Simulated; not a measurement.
# Timings for C3H2F6: BLYP, CCSD(T) and more

C3H2F6 (SMILES FC(F)C(F)C(F)(F)F) has 11 atoms, and is taken here as neutral and with spin multiplicity 1. A run at the CCSD(T)/def2-TZVPP level (307 basis functions) took 9.5 s, on one NVIDIA H100 GPU and 2 threads of an AMD EPYC 7R13 (Zen 3). Every run below took under ten seconds.

Neighbour distances: C–F 1.33 to 1.36 Å, C–C 1.52 to 1.53 Å, C–H 1.09 to 1.10 Å. Single points, computed with an electronic-structure code. Each one ran with one NVIDIA H100 GPU and 2 threads of an AMD EPYC 7R13 (Zen 3).

| Method | Basis | Energy (hartree) | Correlation energy (hartree) | HOMO–LUMO gap (eV) | Dipole (D) | Wall time | Notes |
| --- | --- | --- | --- | --- | --- | --- | --- |
| BLYP-D4 | def2-TZVPP (307 functions) | −714.82142 | – | 8.14 | – | 2.4 s |  |
| revPBE-D4 | def2-TZVPP (307 functions) | −714.67887 | – | 8.14 | – | 2.4 s |  |
| B97M-V | def2-TZVPP (307 functions) | −714.68244 | – | 9.07 | – | 3.6 s |  |
| r²SCAN-D4 | def2-TZVPP (307 functions) | −714.59363 | – | 8.93 | 2.08 | 3.0 s | also forces |
| HSE06-D4 | def2-TZVPP (307 functions) | −714.17316 | – | 10.24 | – | 3.5 s |  |
| LC-ωPBE | def2-TZVPP (307 functions) | −714.50257 | – | 16.17 | – | 2.6 s |  |
| PBE0-D4 | def2-TZVPP (307 functions) | −714.20314 | – | 11.04 | – | 2.4 s |  |
| B2PLYP | def2-TZVPP (307 functions) | −714.48125 | – | – | – | 3.3 s | 9 frozen orbitals |
| MP2 | def2-QZVPP (573 functions) | −713.88435 | −2.13853 | – | – | 3.8 s | 9 frozen orbitals |
| RPA@PBE | def2-TZVPP (307 functions) | −714.55229 | −2.95170 | – | – | 3.5 s | 9 frozen orbitals |
| CCSD(T) | def2-TZVPP (307 functions) | −713.75726 | −2.04179 | – | – | 9.5 s | 9 frozen orbitals |

No ratio to BLYP-D4/def2-TZVPP is drawn for the higher levels, because of different settings or a GPU on a shared host.

The CCSD(T)/def2-TZVPP run was launched with `dft run in.yaml --threads 2 --pin off --events-out ev --progress --plain --max-ram 22528MiB --backend cuda --devices 0, --max-vram 18GiB`.

Times are wall-clock times, each measured once on a host shared with other jobs, which makes it rough. Other jobs may have used the GPU too. The program was a development build of December 2026, and later builds may differ in speed. Unless noted, its times include a search for a lower state from other starts. Results belong to these settings; their convergence is not shown here.
